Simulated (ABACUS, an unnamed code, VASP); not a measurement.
# Ag at 8 levels of theory: results, times and hardware

The system is a crystal of composition Ag. A relaxation of cell and atoms at the B3LYP level (1 atom, 6×6×6 k mesh) needed 7.2 min in VASP, with 1 MPI rank on an Intel Xeon 6975P-C (Granite Rapids).

Starting cell: 1 atom, space group Fm-3m, edges of 2.889 Å, angles of 60°, 17.05 Å³ per atom. Relaxations of cell and atoms, computed with VASP 6.6.1. Settings: plane waves to 600 eV with PAW (Ag); no spin polarisation.

| Method | k mesh | Relaxed volume (Å³/atom) | Gap (eV) | Wall time | Hardware | Notes |
| --- | --- | --- | --- | --- | --- | --- |
| PBE | 16×16×16 | 17.81 | none | 38 s | 1 MPI rank, Intel Xeon Platinum 8488C (Sapphire Rapids) |  |
| PBEsol | 16×16×16 | 16.63 | none | 20 s | 1 MPI rank, Intel Xeon Platinum 8488C (Sapphire Rapids) |  |
| r²SCAN | 16×16×16 | 17.31 | none | 1.7 min | 1 MPI rank, Intel Xeon Platinum 8488C (Sapphire Rapids) |  |
| HF | 6×6×6 | 22.28 | none | 61 min | 1 MPI rank, AMD EPYC 7R43 (Zen 3) |  |
| B3LYP | 6×6×6 | 19.28 | none | 7.2 min | 1 MPI rank, Intel Xeon 6975P-C (Granite Rapids) | PRECFOCK = Fast |
| HSE06 | 6×6×6 | 18.02 | none | 21 min | 1 MPI rank, Intel Xeon Platinum 8488C (Sapphire Rapids) |  |
| PBE0 | 6×6×6 | 18.03 | none | 20 min | 1 MPI rank, Intel Xeon Platinum 8259CL (Cascade Lake) | PRECFOCK = Fast |

No ratio to PBE is drawn for the higher levels, because of different hardware or settings or possibly different numbers of steps. The cell relaxes to 17.31 Å³ per atom with r²SCAN, against 17.81 with PBE. The times of HF, B3LYP, HSE06 and PBE0 include a first step with PBE, which took 6.4 s, 1.9 s, 3.2 s and 3.2 s.

The cell is the same as at the start above. Single points with forces and stress, computed with the unnamed code. Settings: no spin polarisation.

| Method | Basis | k mesh | Gap (eV) | Pressure (GPa) | Hardware |
| --- | --- | --- | --- | --- | --- |
| PBE | PAW, 420 eV | 6×6×6 | none | 5.5 | 1 thread, Arm Neoverse V2 |
| r²SCAN | PAW, 500 eV | 11×11×11 | none | 1.2 | 2 threads, Arm Neoverse V1 |
| HF | PAW, 420 eV | 6×6×6 | none | 20.3 | 2 threads, Arm Neoverse V2 |
| B3LYP | PAW, 420 eV | 6×6×6 | none | 12.0 | 2 threads, Arm Neoverse V1 |
| PBE0 | PAW, 420 eV | 6×6×6 | none | 4.6 | 1 × NVIDIA H100 + 2 threads, AMD EPYC 7R13 (Zen 3) |

No ratio to PBE is drawn for r²SCAN, B3LYP or PBE0, since the runs differ in hardware and settings.

The cell is the same as above. Single points with stress, run with ABACUS 3.10.1. Settings: no spin polarisation.

| Method | Basis | k mesh | Gap (eV) | Pressure (GPa) | Hardware |
| --- | --- | --- | --- | --- | --- |
| revPBE | SPMS ONCV 1.0 PBE, 1116 eV | 9×9×9 | none | 8.1 | 4 MPI ranks, Intel Xeon Platinum 8259CL (Cascade Lake) |
| r²SCAN | SG15 ONCV 1.2 PBE, 1293 eV | 7×7×7 | none | −0.1 | 4 MPI ranks, AMD EPYC 7R43 (Zen 3) |

Each step of the B3LYP (VASP) run was launched with `mpirun -np 1 vasp_std > vasp.out`.

Each time is the wall time of a single run on a shared host, where other jobs can slow it. The results hold for the settings shown, and need not be converged.
